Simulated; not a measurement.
Timings for CH2KLiSSe: HF and r²SCAN

CH2KLiSSe has 7 atoms, and is taken here as neutral and with spin multiplicity 1. A run at the r²SCAN-D4/def2-SVP level (107 basis functions) needed 3.0 s, on 2 threads of an Arm Neoverse V1. Every run below took under ten seconds.

Neighbour distances include: K–Se 3.39 Å, Se–S 2.09 Å, C–Se 1.76 Å, Li–Se 2.53 Å. Single points, run with an electronic-structure code. Each run used 2 threads of an Arm Neoverse V1.

Method     Basis                     Energy (hartree)  Wall time  Notes
r²SCAN-D4  def2-SVP (107 functions)  −3445.82822       3.0 s      no search from other starts
HF         STO-3G (52 functions)     −3405.69553       0.36 s

No cost ratio is given, since the runs differ in settings.

The r²SCAN-D4/def2-SVP run was launched with:
    dft run input.yaml --threads 2 --pin off --max-ram 4350MiB --events-out events.jsonl --progress --plain --runs-dir runs

Times are wall-clock times, each measured once on a host shared with other jobs, which makes it rough. The program was a development build of December 2026, and later builds may differ in speed. Unless noted, its times include a search for a lower state from other starts. The results hold for the settings shown, and need not be converged.
